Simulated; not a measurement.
# The cost of calculations on Cu30In2I32

The system is a supercell of composition Cu30In2I32. A run at the r²SCAN level (64 atoms, 1×1×1 shifted k mesh) finished in 13 s, on one NVIDIA H100 GPU and 4 threads of an AMD EPYC 7R13 (Zen 3).

Cell: 64 atoms, edges of 11.882 Å, angles of 90°, 26.21 Å³ per atom. Single point with forces, populations and analysis of states, run with an electronic-structure code. Settings: plane waves to 500 eV with PAW; a 1×1×1 shifted k mesh; no spin polarisation; symmetry off. r²SCAN took 13 s on one NVIDIA H100 GPU and 4 threads of an AMD EPYC 7R13 (Zen 3). Result: gap 1.82 eV, largest force 0.140 eV/Å.

Starting cell: 64 atoms, edges of 11.882 Å, angles of 90°, 26.21 Å³ per atom. Its atoms' positions may differ from those above. Relaxation of the atoms, computed with an electronic-structure code. Further output: populations. Settings: plane waves to 420 eV with PAW; a 1×1×1 shifted k mesh; no spin polarisation; symmetry off. PBEsol took 42 s on one NVIDIA H100 GPU and 4 threads of an AMD EPYC 7R13 (Zen 3). Result: gap 1.60 eV.

The r²SCAN run was launched with `dft run in.yaml --threads 4 --pin off --max-ram 42750MiB --runs-dir r --events-out ev --progress --plain --backend cuda --devices 0, --max-vram 37GiB`.

Times are wall-clock times, each measured once on a host shared with other jobs, which makes it rough. Other jobs may have used the GPU too. The times of the program are those of a development build of December 2026. Gaps lie between the cell's highest filled and lowest empty level on the k mesh. Results belong to these settings; their convergence is not shown here.
